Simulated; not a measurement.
# What PBE and CCSD(T) cost for CH5LiNSi

CH5LiNSi has 9 atoms, and is taken here with a charge of +1 and with spin multiplicity 1. A run at the CCSD(T)/def2-TZVPP level (193 basis functions) finished in 51 s, on 2 threads of an Arm Neoverse V2.

Neighbour distances include: Si–N 1.91 Å, Si–C 1.87 Å, Li–Si 2.53 Å, C–N 1.50 Å. Single points, computed with an electronic-structure code. Settings: def2-TZVPP (193 functions). Hardware for each run: 2 threads of an Arm Neoverse V2.

| Method | Energy (hartree) | Correlation energy (hartree) | HOMO–LUMO gap (eV) | Wall time | Notes |
| --- | --- | --- | --- | --- | --- |
| PBE-D4 | −392.41064 | – | – | 2.5 s |  |
| r²SCAN-D4 | −392.61438 | – | – | 4.7 s |  |
| B3LYP-D4 | −392.74015 | – | – | 3.2 s |  |
| PBE0-D4 | −392.45306 | – | 6.02 | 3.2 s |  |
| ωB97M-V | −392.62776 | – | – | 11 s |  |
| CCSD(T) | −392.04518 | −0.59035 | – | 51 s | 7 frozen orbitals |

On like hardware and at like settings, r²SCAN-D4 took about 1.9 times as long as PBE-D4, ωB97M-V about 4.2 times and CCSD(T) about 20 times.

The CCSD(T) run was launched with `dft run in.yaml --threads 2 --pin off --events-out ev --progress --plain --max-ram 4352MiB`.

Each time is the wall time of a single run on a host shared with other jobs, which makes it rough. The times of the program are those of a development build of December 2026. Unless noted, its times include a search for a lower state from other starts. Results belong to these settings; their convergence is not shown here.
